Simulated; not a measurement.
# What PBE and CCSD(T) cost for PdN

PdN has 2 atoms, and is taken here with a charge of +1 and with spin multiplicity 3, which need not be its ground state. A run at the CCSD(T)/def2-QZVPP level (145 basis functions) took 34 s, on one NVIDIA H100 GPU and 2 threads of an AMD EPYC 7R13 (Zen 3).

Neighbour distances: Pd–N 1.80 Å. Single points, run with an electronic-structure code. Settings: core potential.

| Method | Basis | Energy (hartree) | Correlation energy (hartree) | Wall time | Hardware | Notes |
| --- | --- | --- | --- | --- | --- | --- |
| PBE | def2-SVP (45 functions) | −182.08752 | – | 7.5 s | 1 thread, AMD EPYC | unrestricted |
| r²SCAN | def2-SVP (45 functions) | −182.14358 | – | 21 s | 1 thread, AMD EPYC | unrestricted; also forces |
| HF | def2-SVP (45 functions) | −181.07478 | – | 6.0 s | 1 thread, AMD EPYC | unrestricted |
| B3LYP | def2-SVP (45 functions) | −182.16725 | – | 6.0 s | 1 thread, AMD EPYC | unrestricted |
| r²SCAN0 | def2-SVP (45 functions) | −182.08596 | – | 17 s | 1 thread, AMD EPYC | unrestricted |
| r²SCANh | def2-SVP (45 functions) | −182.11941 | – | 4.9 s | 1 thread, AMD EPYC | unrestricted |
| B2PLYP | def2-SVP (45 functions) | −181.85412 | – | 15 s | 1 thread, AMD EPYC | 5 frozen orbitals; unrestricted |
| MP2 | def2-SVP (45 functions) | −181.34537 | −0.27059 | 7.0 s | 1 thread, AMD EPYC | 5 frozen orbitals; unrestricted |
| RPA@PBE | def2-SVP (45 functions) | −181.51103 | −0.53335 | 14 s | 1 thread, AMD EPYC | 5 frozen orbitals; unrestricted |
| SC-NEVPT2(10,7) | def2-SVP (45 functions) | −181.36762 | – | 11 s | 1 thread, AMD EPYC | frozen core; restricted open-shell; also forces |
| CCSD(T) | def2-SVP (45 functions) | −181.39081 | −0.31603 | 36 s | 1 thread, AMD EPYC | 5 frozen orbitals; unrestricted; also forces |
| CCSD(T) | def2-QZVPP (145 functions) | −181.67517 | −0.49305 | 34 s | 1 × NVIDIA H100 + 2 threads, AMD EPYC 7R13 (Zen 3) | 5 frozen orbitals; unrestricted |
| CCSDT(Q) | def2-SVP (45 functions) | −181.39538 | −0.32060 | 2.0 min | 1 thread, AMD EPYC | 5 frozen orbitals; unrestricted |

No ratio to PBE/def2-SVP is drawn for the higher levels, because of different hardware or settings or searches for a lower state. ⟨S²⟩ of the unrestricted determinant reaches 2.77, against 2.00 for a pure spin state. CCSDT(Q)/def2-SVP lies 4.57 millihartree below CCSD(T)/def2-SVP. The T1 diagnostic reaches 0.080, so coupled cluster is less dependable here than usual.

The CCSD(T)/def2-QZVPP run was launched with `dft run in.yaml --threads 2 --pin off --events-out ev --progress --plain --max-ram 24576MiB --backend cuda --devices 0, --max-vram 18GiB`.

Each time is the wall time of a single run on a host shared with other jobs, which makes it rough. Other jobs may have used the GPU too. The program was a development build of December 2026, and later builds may differ in speed. Unless noted, its times include a search for a lower state from other starts. Results belong to these settings; their convergence is not shown here.
